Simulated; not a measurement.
# Timings for NaTaO3: PBE, HSE06 and more

The system is a crystal of composition NaTaO3. A run at the HSE06 level (20 atoms, 4×2×4 k mesh) took 4.4 min, on one NVIDIA H100 GPU and 2 threads of an AMD EPYC 7R13 (Zen 3).

Cell: 20 atoms, space group Pnma, edges of 5.521, 7.772 and 5.455 Å, angles of 90°, 11.70 Å³ per atom. Single points with forces, stress and bands on a path, computed with an electronic-structure code. Settings: no spin polarisation. Each one ran with one NVIDIA H100 GPU and 2 threads of an AMD EPYC 7R13 (Zen 3).

| Method | Basis | k mesh | Gap (eV) | Pressure (GPa) | Largest force (eV/Å) | Wall time | Notes |
| --- | --- | --- | --- | --- | --- | --- | --- |
| PBE | PAW, 420 eV | 6×4×6 | 2.81 | 5.4 | 0.075 | 39 s |  |
| r²SCAN | PAW, 500 eV | 6×4×6 | 3.23 | 0.0 | 0.003 | 67 s | also fields on a grid |
| HSE06 | PAW, 420 eV | 4×2×4 | 4.21 | −0.7 | 0.084 | 4.4 min |  |
| PBE0 | PAW, 420 eV | 4×2×4 | 4.96 | −0.7 | 0.080 | 2.8 min | also fields on a grid |

No ratio to PBE is drawn for r²SCAN, HSE06 or PBE0, since the runs differ in settings.

Starting cell: 20 atoms, space group Pnma, edges of 5.578, 7.858 and 5.524 Å, angles of 90°, 12.11 Å³ per atom. Relaxation of cell and atoms, computed with an electronic-structure code. Settings: plane waves to 500 eV with PAW; a 4×4×4 k mesh; no spin polarisation. r²SCAN took 20 s on one NVIDIA H100 GPU and 2 threads of an AMD EPYC 7R13 (Zen 3). Result: relaxed volume 11.70 Å³/atom, gap 3.23 eV.

Times are wall-clock times, each measured once on a shared host, where other jobs can slow it. Other jobs may have used the GPU too. The times of the program are those of a development build of December 2026. Gaps are read on the k mesh, which can miss the band edges. The results hold for the settings shown, and need not be converged.
